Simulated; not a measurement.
# C5H3FS at 3 levels of theory: results, times and hardware

C5H3FS (SMILES C#CC(=C=S)CF) has 10 atoms, and is taken here as neutral and with spin multiplicity 1. A run at the CCSD(T)/def2-SVP level (117 basis functions) needed 20 s, on 2 threads of an Arm Neoverse V1.

Neighbour distances: C–S 1.56 Å, C–F 1.38 Å, C–C 1.21 to 1.52 Å, C–H 1.07 to 1.10 Å. Single points, computed with an electronic-structure code. Each one ran with 2 threads of an Arm Neoverse V1.
- MP2 (def2-TZVPP, 270 functions; 11 frozen orbitals): 11 s; energy −689.23967 hartree, correlation energy −1.18651 hartree
- CCSD(T) (def2-SVP, 117 functions; 11 frozen orbitals): 20 s; energy −688.60234 hartree, correlation energy −1.02737 hartree

No ratio is drawn from the two times, since the runs differ in settings.

Another geometry was used too. Neighbour distances: C–S 1.55 Å, C–F 1.38 Å, C–C 1.20 to 1.51 Å, C–H 1.05 to 1.09 Å. Single point, run with an electronic-structure code. Settings: def2-SVP (117 functions); no search from other starts. r²SCAN-D4 took 2.4 s on 2 threads of an Arm Neoverse V1. Result: energy −689.71501 hartree.

The CCSD(T)/def2-SVP run was launched with `dft run input.yaml --threads 2 --pin off --max-ram 4350MiB --events-out events.jsonl --progress --plain --runs-dir runs`.

Each time is the wall time of a single run on a shared host, where other jobs can slow it. The times of the program are those of a development build of December 2026. Unless noted, its times include a search for a lower state from other starts. The results hold for the settings shown, and need not be converged.
